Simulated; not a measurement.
# In12Se12O at 3 levels of theory: results, times and hardware

The system is a supercell of composition In12Se12O with a charge of −2 per cell. A run at the HSE06 level (25 atoms, 1×1×1 shifted k mesh) needed 53 s, on 8 threads of an Intel Xeon 6975P-C (Granite Rapids). Every run below took under a minute.

Cell: 25 atoms, edges of 7.947, 11.921 and 8.447 Å, angles of 76.4°, 76.4° and 60°, 26.68 Å³ per atom. Single points with forces, run with an electronic-structure code. Settings: a 1×1×1 shifted k mesh; no spin polarisation.

| Method | Basis | Gap (eV) | Largest force (eV/Å) | Wall time | Hardware |
| --- | --- | --- | --- | --- | --- |
| LDA | PAW (an earlier set), 420 eV | 1.13 | 0.159 | 2.1 s | 1 × NVIDIA H100 + 2 threads, AMD EPYC 7R13 (Zen 3) |
| r²SCAN | PAW (an earlier set), 500 eV | 1.28 | 0.273 | 2.5 s | 1 × NVIDIA H100 + 2 threads, AMD EPYC 7R13 (Zen 3) |
| HSE06 | PAW (an earlier set), 420 eV | 1.66 | 0.432 | 53 s | 8 threads, Intel Xeon 6975P-C (Granite Rapids) |
| HSE06 | PAW (an earlier set), 420 eV | 1.66 | 0.432 | 10 s | 1 × NVIDIA H100 + 2 threads, AMD EPYC 7R13 (Zen 3) |

No ratio to LDA is drawn for r²SCAN, HSE06 (CPU) or HSE06 (GPU), because of different hardware or settings or a GPU on a shared host. From LDA to HSE06 (CPU) the gap goes from 1.13 to 1.66 eV. At one k point in this cell, the results of HSE06 (CPU) and HSE06 (GPU) may be off.

The HSE06 (CPU) run was launched with `dft run input.yaml --threads 8 --pin off --max-ram 19783MiB --backend cpu --events-out ev --progress --plain --runs-dir out`.

Times are wall-clock times, each measured once on a host shared with other jobs, which makes it rough. Other jobs may have used the GPU too. The program was a development build of December 2026, and later builds may differ in speed. Gaps lie between the cell's highest filled and lowest empty level on the k mesh. The 1×1×1 mesh is coarse, and a denser one would cost more. The results hold for the settings shown, and need not be converged.
